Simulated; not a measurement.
# C7H9Cl at 3 levels of theory: results, times and hardware

C7H9Cl (SMILES ClC1=CC2CC2CC1) has 17 atoms, and is taken here as neutral and with spin multiplicity 1. A run at the CCSD(T)/def2-SVP level (161 basis functions) took 60 s, on 4 threads of an Arm Neoverse V1. Every run below took under five minutes.

Neighbour distances: C–Cl 1.74 Å, C–C 1.34 to 1.53 Å, C–H 1.09 to 1.10 Å. Single points, run with an electronic-structure code. Each one ran with 4 threads of an Arm Neoverse V1.
- MP2 (def2-TZVPP, 385 functions; 12 frozen orbitals): 19 s; energy −731.22079 hartree, correlation energy −1.34252 hartree
- CCSD(T) (def2-SVP, 161 functions; 12 frozen orbitals): 60 s; energy −730.62922 hartree, correlation energy −1.19940 hartree

No ratio is drawn from the two times, since the runs differ in settings.

Another geometry was used too. Neighbour distances: C–Cl 1.74 Å, C–C 1.33 to 1.53 Å, C–H 1.08 to 1.09 Å. Single point, computed with an electronic-structure code. Settings: def2-SVP (161 functions); no search from other starts. r²SCAN-D4 took 3.0 s on 4 threads of an Arm Neoverse V1. Result: energy −731.79153 hartree.

The CCSD(T)/def2-SVP run was launched with `dft run input.yaml --threads 4 --pin off --max-ram 7830MiB --events-out events.jsonl --progress --plain --runs-dir runs`.

Times are wall-clock times, each measured once on a host shared with other jobs, which makes it rough. The program was a development build of December 2026, and later builds may differ in speed. Unless noted, its times include a search for a lower state from other starts. The results hold for the settings shown, and need not be converged.
